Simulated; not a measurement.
# How long does CCSD(T) take for Na6Cd?

Na6Cd has 7 atoms, and is taken here with a charge of +1 and with spin multiplicity 2. A run at the CCSD(T)/def2-SVP level (121 basis functions) needed 4.8 min, on 4 threads of an Arm Neoverse V1, building on an earlier run. Every run below took under five minutes.

Neighbour distances: Na–Cd 3.07 to 3.45 Å, Na–Na 3.44 to 3.91 Å. Single points, run with an electronic-structure code. Settings: unrestricted; no search from other starts. Each run used 4 threads of an Arm Neoverse V1.

| Method | Basis | Energy (hartree) | Correlation energy (hartree) | Wall time | Notes |
| --- | --- | --- | --- | --- | --- |
| BLYP | def2-TZVP (232 functions) | −1141.39474 | – | 13 s | core potential; started from an earlier run |
| PBE | def2-TZVP (232 functions) | −1140.75251 | – | 11 s | core potential; started from an earlier run; also forces |
| r²SCAN | def2-TZVP (232 functions) | −1141.30295 | – | 30 s | core potential; started from an earlier run |
| HF | STO-3G (81 functions) | −6369.95104 | – | 1.8 s |  |
| HSE06 | def2-TZVP (232 functions) | −1140.79075 | – | 22 s | core potential; started from an earlier run |
| LC-ωPBE | def2-TZVP (232 functions) | −1141.01400 | – | 37 s | core potential; started from an earlier run |
| PBE0 | def2-TZVP (232 functions) | −1140.82052 | – | 22 s | core potential; started from an earlier run |
| MP2 | def2-TZVP (232 functions) | −1139.44517 | −1.55061 | 26 s | 6 frozen orbitals; core potential; started from an earlier run |
| CCSD(T) | def2-SVP (121 functions) | −1137.96498 | −0.46164 | 4.8 min | 6 frozen orbitals; core potential; started from an earlier run |

No ratio to PBE/def2-TZVP is drawn for the higher levels, since the runs differ in settings. ⟨S²⟩ of the unrestricted determinant reaches 2.15, against 0.75 for a pure spin state.

The CCSD(T)/def2-SVP run was launched with `dft run in.yaml --threads 4 --pin off --events-out ev --progress --plain --max-ram 4787MiB`.

Times are wall-clock times, each measured once on a host shared with other jobs, which makes it rough. The times of the program are those of a development build of December 2026. Results belong to these settings; their convergence is not shown here.
